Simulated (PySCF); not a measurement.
# What mPW1PW91 and PBE0 cost for C5H6GeO2

C5H6GeO2 (SMILES C=C(C#CC=O)[O][GeH3]) has 14 atoms, and is taken here as neutral and with spin multiplicity 1. A run at the PBE0/def2-SVP level (160 basis functions) took 11 s in PySCF, on 1 thread of an AMD EPYC 7R43 (Zen 3). Every run below took under a minute.

Neighbour distances include: Ge–O 1.76 Å, C–O 1.20 to 1.36 Å, C–C 1.21 to 1.42 Å, Ge–H 1.49 to 1.50 Å. NMR calculation, run with PySCF 2.14.0 (with in-house routines). Settings: pcSseg-1 (190 functions); density fitting; continuum solvent, dichloromethane. mPW1PW91 took 32 s on 1 thread of an AMD EPYC 7R43 (Zen 3). Result: mean C shielding 55.8 ppm, mean H shielding 25.64 ppm, HOMO–LUMO gap 4.61 eV.

The geometry is the same as above. Single point, run with PySCF 2.14.0 (with in-house routines). Settings: def2-SVP (160 functions); density fitting; continuum solvent, dichloromethane. PBE0 took 11 s on 1 thread of an AMD EPYC 7R43 (Zen 3). Result: energy −2420.32016 hartree, HOMO–LUMO gap 4.63 eV, dipole 3.95 D.

Times are wall-clock times, each measured once on a shared host, where other jobs can slow it. Results belong to these settings; their convergence is not shown here.
